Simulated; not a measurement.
# How long does r²SCAN take for Rb2PdP2?

The system is a crystal of composition Rb2PdP2. A relaxation of cell and atoms at the r²SCAN+rVV10 level (5 atoms, 6×6×6 k mesh) took 71 s, on 2 threads of an Arm Neoverse V2.

Starting cell: 5 atoms, space group Immm, edges of 6.412 Å, angles of 142.1°, 119° and 74.1°, 27.72 Å³ per atom. Relaxation of cell and atoms, run with an electronic-structure code. Settings: plane waves to 500 eV with PAW; a 6×6×6 k mesh; no spin polarisation. r²SCAN+rVV10 took 71 s on 2 threads of an Arm Neoverse V2. Result: relaxed volume 28.06 Å³/atom, no gap.

Starting cell: 5 atoms, space group Immm, edges of 6.532 Å, angles of 145.7°, 108.5° and 81.7°, 29.02 Å³ per atom. Relaxation of cell and atoms, run with an electronic-structure code. Further output: fields on a grid. Settings: plane waves to 420 eV with PAW; a 6×6×6 k mesh; no spin polarisation. PBEsol took 43 s on 2 threads of an Arm Neoverse V2. Result: relaxed volume 27.72 Å³/atom, no gap.

The r²SCAN+rVV10 run was launched with `dft run input.yaml --threads 2 --pin off --max-ram 2211MiB --backend cpu --events-out ev --progress --plain --runs-dir out`.

Each time is the wall time of a single run on a host shared with other jobs, which makes it rough. The program was a development build of December 2026, and later builds may differ in speed. Results belong to these settings; their convergence is not shown here.
